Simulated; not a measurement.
# Timings for TaGe: PBE, CCSDT(Q) and more

TaGe has 2 atoms, and is taken here as neutral and with spin multiplicity 8, which need not be its ground state. A run at the CCSDT(Q)/def2-SVP level (64 basis functions) needed 59 s, on 1 thread of an Intel Xeon 6975P-C (Granite Rapids). Every run below took under a minute.

Neighbour distances: Ta–Ge 2.50 Å. Single points, computed with an electronic-structure code. Settings: core potential.

| Method | Basis | Energy (hartree) | Correlation energy (hartree) | Wall time | Hardware | Notes |
| --- | --- | --- | --- | --- | --- | --- |
| PBE | def2-SVP (64 functions) | −2133.24261 | – | 9.5 s | 1 thread, Intel Xeon 6975P-C (Granite Rapids) | unrestricted |
| r²SCAN | def2-SVP (64 functions) | −2133.55937 | – | 21 s | 1 thread, Intel Xeon 6975P-C (Granite Rapids) | unrestricted |
| HF | def2-SVP (64 functions) | −2131.36717 | – | 3.7 s | 1 thread, Intel Xeon 6975P-C (Granite Rapids) | unrestricted |
| HSE06 | def2-SVP (64 functions) | −2133.25828 | – | 11 s | 1 thread, Intel Xeon 6975P-C (Granite Rapids) | unrestricted |
| PBE0 | def2-SVP (64 functions) | −2133.25724 | – | 3.2 s | 1 thread, Intel Xeon 6975P-C (Granite Rapids) | unrestricted |
| ωB97M-V | def2-SVP (64 functions) | −2133.31822 | – | 15 s | 1 thread, Intel Xeon 6975P-C (Granite Rapids) | unrestricted |
| B2PLYP | def2-SVP (64 functions) | −2132.90506 | – | 6.0 s | 1 thread, Intel Xeon 6975P-C (Granite Rapids) | 18 frozen orbitals; unrestricted |
| RPA@PBE | def2-SVP (64 functions) | −2131.56819 | −0.23351 | 13 s | 1 thread, Intel Xeon 6975P-C (Granite Rapids) | 18 frozen orbitals; unrestricted |
| CCSD(T) | def2-SVP (64 functions) | −2131.48998 | −0.12281 | 36 s | 1 thread, Intel Xeon 6975P-C (Granite Rapids) | 18 frozen orbitals; unrestricted |
| CCSD(T) | def2-TZVPP (104 functions) | −2131.79247 | −0.15212 | 41 s | 1 × NVIDIA H100 + 2 threads, AMD EPYC 7R13 (Zen 3) | 18 frozen orbitals; restricted open-shell |
| CCSDT(Q) | def2-SVP (64 functions) | −2131.49133 | −0.12416 | 59 s | 1 thread, Intel Xeon 6975P-C (Granite Rapids) | 18 frozen orbitals; unrestricted |

No ratio to PBE/def2-SVP is drawn for the higher levels, because of different hardware or settings or searches for a lower state. CCSDT(Q)/def2-SVP lies 1.35 millihartree below CCSD(T)/def2-SVP.

The CCSDT(Q)/def2-SVP run was launched with `dft run in.yaml --threads 1 --pin off --events-out ev --progress --plain --max-ram 2393MiB`.

Times are wall-clock times, each measured once on a host shared with other jobs, which makes it rough. Other jobs may have used the GPU too. The times of the program are those of a development build of December 2026. Unless noted, its times include a search for a lower state from other starts. Results belong to these settings; their convergence is not shown here.
